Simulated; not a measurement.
# How long does CCSD(T) take for CH4FS?

CH4FS has 7 atoms, and is taken here as neutral and with spin multiplicity 2. A run at the CCSD(T)/def2-TZVPP level (160 basis functions) needed 17 s, on 4 threads of an AMD EPYC 9R45 (Zen 5). Every run below took under a minute.

Neighbour distances: C–F 1.33 Å, S–H 1.34 to 1.35 Å, C–H 1.08 Å. No bond of normal length joins H2S and CH2F, which come within 2.52 Å. Single points, run with an electronic-structure code. Settings: unrestricted. Hardware for each run: 4 threads of an AMD EPYC 9R45 (Zen 5).

| Method | Basis | Energy (hartree) | Correlation energy (hartree) | Wall time | Notes |
| --- | --- | --- | --- | --- | --- |
| LDA | def2-TZVPP (160 functions) | −536.12378 | – | 0.40 s |  |
| PBE-D4 | def2-TZVPP (160 functions) | −538.21517 | – | 0.60 s |  |
| B97M-V | def2-TZVPP (160 functions) | −538.39652 | – | 1.8 s |  |
| r²SCAN-D4 | def2-TZVPP (160 functions) | −538.44537 | – | 1.0 s |  |
| HF | STO-3G (23 functions) | −530.84399 | – | 0.10 s |  |
| B3LYP-D4 | def2-TZVPP (160 functions) | −538.56835 | – | 0.80 s |  |
| PBE0-D4 | def2-TZVPP (160 functions) | −538.25403 | – | 0.75 s |  |
| ωB97M-V | def2-TZVPP (160 functions) | −538.45727 | – | 1.8 s |  |
| B2PLYP | def2-TZVPP (160 functions) | −538.31713 | – | 1.1 s | 7 frozen orbitals |
| MP2 | def2-QZVPP (304 functions) | −537.83399 | −0.64053 | 2.8 s | 7 frozen orbitals |
| RPA@PBE | def2-TZVPP (160 functions) | −538.12477 | −0.98824 | 1.0 s | 7 frozen orbitals |
| CCSD(T) | def2-TZVPP (160 functions) | −537.82590 | −0.65062 | 17 s | 7 frozen orbitals |

No ratio to PBE-D4/def2-TZVPP is drawn for the higher levels, because of different settings or searches for a lower state.

The CCSD(T)/def2-TZVPP run was launched with `dft run in.yaml --threads 4 --pin off --events-out ev --progress --plain --max-ram 9574MiB`.

Each time is the wall time of a single run on a shared host, where other jobs can slow it. The times of the program are those of a development build of December 2026. Unless noted, its times include a search for a lower state from other starts. The results hold for the settings shown, and need not be converged.
